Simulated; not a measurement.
# Timings for C5H6FN: HF and r²SCAN

C5H6FN (SMILES FC=CC1=NCC1) has 13 atoms, and is taken here as neutral and with spin multiplicity 1. A run at the r²SCAN-D4/def2-SVP level (128 basis functions) finished in 1.4 s, on 2 threads of an Intel Xeon Platinum 8375C (Ice Lake). Every run below took under ten seconds.

Neighbour distances: C–F 1.34 Å, C–N 1.29 to 1.47 Å, C–C 1.33 to 1.55 Å, C–H 1.08 to 1.09 Å. Single points, computed with an electronic-structure code. Each one ran with 2 threads of an Intel Xeon Platinum 8375C (Ice Lake).

| Method | Basis | Energy (hartree) | Wall time | Notes |
| --- | --- | --- | --- | --- |
| r²SCAN-D4 | def2-SVP (128 functions) | −348.20777 | 1.4 s | no search from other starts |
| HF | STO-3G (41 functions) | −342.20403 | 0.26 s |  |

No ratio is drawn from the two times, since the runs differ in settings.

The r²SCAN-D4/def2-SVP run was launched with `dft run input.yaml --threads 2 --pin off --max-ram 4350MiB --events-out events.jsonl --progress --plain --runs-dir runs`.

Times are wall-clock times, each measured once on a shared host, where other jobs can slow it. The program was a development build of December 2026, and later builds may differ in speed. Unless noted, its times include a search for a lower state from other starts. The results hold for the settings shown, and need not be converged.
